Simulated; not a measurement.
# C6H15Ga: results and run times by method

C6H15Ga has 22 atoms, and is taken here with a charge of +1 and with spin multiplicity 2. A run at the B3LYP-D4/def2-TZVPP level (444 basis functions) finished in 15 s, on one NVIDIA H100 GPU and 5 threads of an AMD EPYC 7R13 (Zen 3). Every run below took under a minute.

Neighbour distances: Ga–C 1.99 Å, C–C 1.52 to 1.53 Å, Ga–H 1.59 Å, C–H 1.09 to 1.10 Å. Single points, run with an electronic-structure code. Settings: def2-TZVPP (444 functions); unrestricted. Each one ran with one NVIDIA H100 GPU and 5 threads of an AMD EPYC 7R13 (Zen 3).
- PBE-D4: 13 s; energy −2161.67360 hartree
- r²SCAN-D4: 11 s; energy −2162.13639 hartree
- B3LYP-D4: 15 s; energy −2162.38243 hartree
- PBE0-D4: 14 s; energy −2161.75175 hartree
- ωB97X-V: 22 s; energy −2162.03964 hartree

No ratio to PBE-D4 is drawn for the higher levels, because of searches for a lower state.

The B3LYP-D4 run was launched with `dft run in.yaml --threads 5 --pin off --events-out ev --progress --plain --max-ram 66560MiB --backend cuda --devices 0, --max-vram 37GiB`.

Times are wall-clock times, each measured once on a shared host, where other jobs can slow it. Other jobs may have used the GPU too. The program was a development build of December 2026, and later builds may differ in speed. Unless noted, its times include a search for a lower state from other starts. Results belong to these settings; their convergence is not shown here.
